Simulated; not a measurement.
# CH7BSSi: results and run times by method

CH7BSSi (SMILES [SiH3]CBS) has 11 atoms, and is taken here as neutral and with spin multiplicity 1. A run at the CCSD(T)/def2-TZVPP level (244 basis functions) finished in 7.6 min, on 2 threads of an Arm Neoverse V1.

Neighbour distances include: B–S 1.78 Å, Si–C 1.89 Å, B–C 1.55 Å, S–H 1.35 Å. Single points, computed with an electronic-structure code. Each one ran with 2 threads of an Arm Neoverse V1.

| Method | Basis | Energy (hartree) | Correlation energy (hartree) | HOMO–LUMO gap (eV) | Dipole (D) | Wall time | Notes |
| --- | --- | --- | --- | --- | --- | --- | --- |
| LDA | def2-TZVPP (244 functions) | −751.68692 | – | 4.86 | – | 2.0 s |  |
| revPBE-D4 | def2-TZVPP (244 functions) | −754.79601 | – | 5.01 | – | 3.4 s |  |
| B97M-V | def2-TZVPP (244 functions) | −754.76594 | – | 5.59 | – | 15 s |  |
| r²SCAN-D4 | def2-TZVPP (244 functions) | −754.82923 | – | 5.52 | 1.44 | 8.0 s | also forces |
| HF | def2-SVP (99 functions) | −752.86123 | – | – | 1.56 | 0.90 s | also forces |
| CAM-B3LYP-D4 | def2-TZVPP (244 functions) | −754.90517 | – | 9.44 | – | 6.0 s |  |
| HSE06-D4 | def2-TZVPP (244 functions) | −754.56212 | – | 6.25 | – | 5.5 s |  |
| PBE0-D4 | def2-TZVPP (244 functions) | −754.58165 | – | 7.03 | – | 4.9 s |  |
| B2PLYP | def2-TZVPP (244 functions) | −754.60747 | – | – | – | 9.0 s | 12 frozen orbitals |
| MP2 | def2-QZVPP (464 functions) | −753.82305 | −0.62800 | – | – | 34 s | 12 frozen orbitals |
| RPA@PBE | def2-TZVPP (244 functions) | −754.18358 | −1.06240 | – | – | 8.0 s | 12 frozen orbitals |
| CCSD(T) | def2-TZVPP (244 functions) | −753.84478 | −0.67300 | – | – | 7.6 min | 12 frozen orbitals |

At the same numerical settings on the same kind of machine, B2PLYP/def2-TZVPP took about 4.4 times as long as LDA/def2-TZVPP, RPA@PBE/def2-TZVPP about 3.9 times and CCSD(T)/def2-TZVPP about 220 times. No ratio to LDA/def2-TZVPP is drawn for r²SCAN-D4/def2-TZVPP or MP2/def2-QZVPP, since the runs differ in settings.

The CCSD(T)/def2-TZVPP run was launched with `dft run in.yaml --threads 2 --pin off --events-out ev --progress --plain --max-ram 4352MiB`.

Each time is the wall time of a single run on a shared host, where other jobs can slow it. The program was a development build of December 2026, and later builds may differ in speed. Unless noted, its times include a search for a lower state from other starts. Results belong to these settings; their convergence is not shown here.
